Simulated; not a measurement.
# How long does CCSD(T) take for CuPH3F?

CuPH3F has 6 atoms, and is taken here as neutral and with spin multiplicity 1. A run at the CCSD(T)/def2-TZVPD level (158 basis functions) needed 16 s, on 4 threads of an Arm Neoverse V2, building on an earlier run.

Neighbour distances: Cu–P 2.09 Å, Cu–F 1.75 Å, P–H 1.41 Å. Single points, computed with an electronic-structure code. Settings: no search from other starts. Each run used 4 threads of an Arm Neoverse V2.

| Method | Basis | Energy (hartree) | Correlation energy (hartree) | HOMO–LUMO gap (eV) | Wall time | Notes |
| --- | --- | --- | --- | --- | --- | --- |
| PBE-D4 | def2-TZVP (131 functions) | −2083.13190 | – | 4.30 | 0.75 s | started from an earlier run |
| revPBE-D4 | def2-TZVP (131 functions) | −2083.44021 | – | 4.28 | 0.80 s | started from an earlier run |
| r²SCAN-D4 | def2-TZVP (131 functions) | −2083.54777 | – | 4.60 | 1.8 s | started from an earlier run |
| HF | 6-31G (55 functions) | −2080.46996 | – | 11.90 | 0.25 s |  |
| B3LYP-D4 | def2-TZVP (131 functions) | −2083.70197 | – | 6.15 | 1.1 s | started from an earlier run |
| BHLYP-D4 | def2-TZVP (131 functions) | −2083.51398 | – | 8.93 | 1.2 s | started from an earlier run |
| ωB97M-V | def2-TZVP (131 functions) | −2083.47090 | – | 10.99 | 3.7 s | started from an earlier run |
| PBE-QIDH | def2-TZVP (131 functions) | −2082.76379 | – | – | 1.9 s | 15 frozen orbitals; started from an earlier run |
| MP2 | def2-TZVP (131 functions) | −2081.81209 | −0.88610 | – | 0.80 s | 15 frozen orbitals; started from an earlier run |
| RPA@PBE | def2-TZVP (131 functions) | −2082.08973 | −1.24587 | – | 1.6 s | 15 frozen orbitals; started from an earlier run |
| CCSD(T) | def2-TZVPD (158 functions) | −2081.80823 | −0.87955 | – | 16 s | 15 frozen orbitals; started from an earlier run |

No ratio to PBE-D4/def2-TZVP is drawn for the higher levels, because of different settings or a start from an earlier run.

The CCSD(T)/def2-TZVPD run was launched with `dft run in.yaml --threads 4 --pin off --events-out ev --progress --plain --max-ram 3916MiB`.

Each time is the wall time of a single run on a host shared with other jobs, which makes it rough. The times of the program are those of a development build of December 2026. The results hold for the settings shown, and need not be converged.
